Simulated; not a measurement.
# How long does PBE-QIDH take for MoHOCl4F?

MoHOCl4F has 8 atoms, and is taken here with a charge of +1 and with spin multiplicity 2. A run at the PBE-QIDH/def2-TZVPD level (313 basis functions) took 4.1 min, on 4 threads of an Arm Neoverse V1.

Neighbour distances: Mo–Cl 2.27 to 2.33 Å, Mo–F 1.84 Å, Mo–O 1.83 Å, O–H 0.96 Å. Single points, computed with an electronic-structure code. Settings: unrestricted. Each one ran with 4 threads of an Arm Neoverse V1.

| Method | Basis | Energy (hartree) | Wall time | Notes |
| --- | --- | --- | --- | --- |
| revPBE0-D3(BJ)-ATM | ANO-RCC-VTZP (278 functions) | −6070.13277 | 4.4 min | scalar-relativistic |
| PBE-QIDH | def2-TZVPD (313 functions) | −2083.34264 | 4.1 min | 22 frozen orbitals; core potential; also forces |

No ratio is drawn from the two times, since the runs differ in settings.

The PBE-QIDH/def2-TZVPD run was launched with `dft run in.yaml --threads 4 --pin off --events-out ev --progress --plain --max-ram 11315MiB`.

Times are wall-clock times, each measured once on a host shared with other jobs, which makes it rough. The times of the program are those of a development build of December 2026. Unless noted, its times include a search for a lower state from other starts. Results belong to these settings; their convergence is not shown here.
